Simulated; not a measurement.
# Timings for C3H4O2: LDA, CCSD(T) and more

C3H4O2 (SMILES OC1=CCO1) has 9 atoms, and is taken here as neutral and with spin multiplicity 1. A run at the CCSD(T)/def2-TZVPP level (211 basis functions) took 2.1 min, on 2 threads of an Intel Xeon Platinum 8259CL (Cascade Lake). Every run below took under five minutes.

Neighbour distances: C–O 1.32 to 1.48 Å, C–C 1.34 to 1.50 Å, O–H 0.96 Å, C–H 1.07 to 1.09 Å. Single points, run with an electronic-structure code. Each run used 2 threads of an Intel Xeon Platinum 8259CL (Cascade Lake).

| Method | Basis | Energy (hartree) | Correlation energy (hartree) | HOMO–LUMO gap (eV) | Dipole (D) | Wall time | Notes |
| --- | --- | --- | --- | --- | --- | --- | --- |
| LDA | def2-TZVPP (211 functions) | −265.07959 | – | 5.17 | – | 2.2 s |  |
| revPBE-D4 | def2-TZVPP (211 functions) | −267.15815 | – | 5.05 | – | 3.4 s |  |
| B97M-V | def2-TZVPP (211 functions) | −267.17166 | – | 5.66 | – | 13 s |  |
| r²SCAN-D4 | def2-TZVPP (211 functions) | −267.07305 | – | 5.96 | 0.67 | 7.0 s | also forces |
| HSE06-D4 | def2-TZVPP (211 functions) | −266.90840 | – | 6.48 | – | 4.7 s |  |
| PBE0-D4 | def2-TZVPP (211 functions) | −266.92177 | – | 7.25 | – | 4.3 s |  |
| r²SCANh-D4 | def2-TZVPP (211 functions) | −267.05743 | – | 6.80 | – | 6.5 s |  |
| PBE-QIDH | def2-TZVPP (211 functions) | −266.87355 | – | – | – | 10 s | 5 frozen orbitals |
| MP2 | def2-QZVPP (405 functions) | −266.72240 | −1.01713 | – | – | 40 s | 5 frozen orbitals |
| RPA@PBE | def2-TZVPP (211 functions) | −267.11285 | −1.47497 | – | – | 8.5 s | 5 frozen orbitals |
| CCSD(T) | def2-TZVPP (211 functions) | −266.70056 | −1.00728 | – | – | 2.1 min | 5 frozen orbitals |

With matching settings and hardware, PBE-QIDH/def2-TZVPP took about 4.5 times as long as LDA/def2-TZVPP, RPA@PBE/def2-TZVPP about 3.9 times and CCSD(T)/def2-TZVPP about 56 times. No ratio to LDA/def2-TZVPP is drawn for r²SCAN-D4/def2-TZVPP or MP2/def2-QZVPP, since the runs differ in settings.

The CCSD(T)/def2-TZVPP run was launched with `dft run in.yaml --threads 2 --pin off --events-out ev --progress --plain --max-ram 4352MiB`.

Times are wall-clock times, each measured once on a shared host, where other jobs can slow it. The times of the program are those of a development build of December 2026. Unless noted, its times include a search for a lower state from other starts. The results hold for the settings shown, and need not be converged.
